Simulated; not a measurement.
CH7LiOSi2 at 2 levels of theory: results, times and hardware

CH7LiOSi2 has 12 atoms, and is taken here as neutral and with spin multiplicity 1. A run at the r²SCAN-D4/def2-SVP level (108 basis functions) finished in 2.1 s, on 2 threads of an Intel Xeon at 2.7 GHz.

Neighbour distances include: Si–O 1.59 to 1.72 Å, Si–C 1.91 Å, Li–Si 2.43 Å, Li–C 2.40 Å. Single points, run with an electronic-structure code. Each run used 2 threads of an Intel Xeon at 2.7 GHz.

Method     Basis                     Energy (hartree)  Wall time  Notes
r²SCAN-D4  def2-SVP (108 functions)  −703.69997        2.1 s      no search from other starts
HF         STO-3G (40 functions)     −693.90039        0.30 s

No cost ratio is given, since the runs differ in settings.

The r²SCAN-D4/def2-SVP run was launched with:
    dft run input.yaml --threads 2 --pin off --max-ram 4350MiB --events-out events.jsonl --progress --plain --runs-dir runs

Each time is the wall time of a single run on a host shared with other jobs, which makes it rough. The times of the program are those of a development build of December 2026. Unless noted, its times include a search for a lower state from other starts. The results hold for the settings shown, and need not be converged.
